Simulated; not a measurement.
# What r²SCAN and CCSD(T) cost for C4H5FN2S

C4H5FN2S (SMILES CC(F)c1ncns1) has 13 atoms, and is taken here as neutral and with spin multiplicity 1. A run at the CCSD(T)/def2-SVP level (141 basis functions) took 17 s, on 4 threads of an Intel Xeon Platinum 8375C (Ice Lake). Every run below took under a minute.

Neighbour distances include: N–S 1.68 Å, C–S 1.75 Å, C–F 1.40 Å, C–N 1.31 to 1.37 Å. Single points, run with an electronic-structure code. Hardware for each run: 4 threads of an Intel Xeon Platinum 8375C (Ice Lake).

| Method | Basis | Energy (hartree) | Correlation energy (hartree) | Wall time | Notes |
| --- | --- | --- | --- | --- | --- |
| MP2 | def2-TZVPP (329 functions) | −761.85605 | −1.47126 | 7.5 s | 12 frozen orbitals |
| CCSD(T) | def2-SVP (141 functions) | −761.08127 | −1.26659 | 17 s | 12 frozen orbitals |

No cost ratio is given, since the runs differ in settings.

Another geometry was used too. Neighbour distances include: N–S 1.63 Å, C–S 1.74 Å, C–F 1.38 Å, C–N 1.30 to 1.34 Å. Single point, run with an electronic-structure code. Settings: def2-SVP (141 functions); no search from other starts. r²SCAN-D4 took 1.3 s on 4 threads of an Intel Xeon Platinum 8375C (Ice Lake). Result: energy −762.34737 hartree.

The CCSD(T)/def2-SVP run was launched with `dft run input.yaml --threads 4 --pin off --max-ram 7830MiB --events-out events.jsonl --progress --plain --runs-dir runs`.

Each time is the wall time of a single run on a host shared with other jobs, which makes it rough. The times of the program are those of a development build of December 2026. Unless noted, its times include a search for a lower state from other starts. The results hold for the settings shown, and need not be converged.
